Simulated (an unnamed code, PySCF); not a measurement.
# Timings for C3H7NSi: PW91, MP2 and more

C3H7NSi (SMILES C#CCN[SiH3]) has 12 atoms, and is taken here as neutral and with spin multiplicity 1. A run at the MP2/6-311G** level (140 basis functions) needed 8.4 s in PySCF, on 1 thread of an Arm Neoverse V1.

Neighbour distances include: Si–N 1.72 Å, C–N 1.45 Å, C–C 1.20 to 1.45 Å, Si–H 1.46 to 1.47 Å. NMR calculations, computed with PySCF 2.14.0 (with in-house routines). Settings: density fitting. Hardware for each run: 1 thread of an Intel Xeon Platinum 8488C (Sapphire Rapids).

| Method | Basis | Mean C shielding (ppm) | Mean H shielding (ppm) | HOMO–LUMO gap (eV) | Wall time | Notes |
| --- | --- | --- | --- | --- | --- | --- |
| PW91 | 3-21G (63 functions) | 146.1 | 29.77 | 5.19 | 5.2 s | continuum solvent, cyclohexane |
| PBE0 | pcSseg-1 (127 functions) | 118.9 | 28.42 | 7.48 | 16 s | also field gradients and fields on a grid |

No cost ratio is given, since the runs differ in settings.

Neighbour distances include: Si–N 1.72 Å, C–N 1.45 Å, C–C 1.20 to 1.45 Å, Si–H 1.46 to 1.47 Å. Single point, computed with the unnamed code. Settings: def2-SVP (109 functions); no search from other starts. r²SCAN-D4 result: energy −462.34609 hartree.

Neighbour distances include: Si–N 1.72 Å, C–N 1.45 Å, C–C 1.20 to 1.45 Å, Si–H 1.46 to 1.47 Å. Single point, run with PySCF 2.14.0. Settings: 6-311G** (140 functions). MP2 (9 frozen orbitals) took 8.4 s on 1 thread of an Arm Neoverse V1. Result: energy −461.74256 hartree, correlation energy −0.69477 hartree.

The MP2/6-311G** run was launched with `OMP_NUM_THREADS=1 python input.py`.

Times are wall-clock times, each measured once on a host shared with other jobs, which makes it rough. The unnamed code was a development build of December 2026. The results hold for the settings shown, and need not be converged.
